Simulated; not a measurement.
# Timings for NbH3SO3: r²SCAN, CCSD(T) and more

NbH3SO3 has 8 atoms, and is taken here as neutral and with spin multiplicity 1. A run at the CCSD(T)/def2-SVP level (106 basis functions) needed 21 s, on 2 threads of an Arm Neoverse V2. Every run below took under a minute.

Neighbour distances: Nb–S 2.40 Å, Nb–O 1.69 to 1.89 Å, S–H 1.35 Å, O–H 0.96 Å. Single points, run with an electronic-structure code. Settings: core potential. Each run used 2 threads of an Arm Neoverse V2.

| Method | Basis | Energy (hartree) | Correlation energy (hartree) | HOMO–LUMO gap (eV) | Dipole (D) | Wall time | Notes |
| --- | --- | --- | --- | --- | --- | --- | --- |
| PBE0 | def2-TZVPD (233 functions) | −682.60014 | – | 6.17 | 1.58 | 11 s | also forces |
| MP2 | def2-TZVPP (233 functions) | −681.93841 | −1.38280 | – | – | 6.3 s | 8 frozen orbitals |
| CCSD(T) | def2-SVP (106 functions) | −681.18363 | −1.07700 | – | – | 21 s | 8 frozen orbitals |

No ratio to PBE0/def2-TZVPD is drawn for MP2/def2-TZVPP or CCSD(T)/def2-SVP, since the runs differ in settings.

Another geometry was used too. Neighbour distances: Nb–S 2.43 Å, Nb–O 1.69 to 1.79 Å, S–H 1.33 Å, O–H 0.96 Å. Single point, computed with an electronic-structure code. Settings: def2-SVP (106 functions); no search from other starts; core potential. r²SCAN-D4 took 2.9 s on 2 threads of an Arm Neoverse V2. Result: energy −682.44012 hartree, HOMO–LUMO gap 4.11 eV.

The CCSD(T)/def2-SVP run was launched with `dft run input.yaml --threads 2 --pin off --max-ram 5220MiB --events-out events.jsonl --progress --plain --runs-dir runs`.

Each time is the wall time of a single run on a host shared with other jobs, which makes it rough. The times of the program are those of a development build of December 2026. Unless noted, its times include a search for a lower state from other starts. The results hold for the settings shown, and need not be converged.
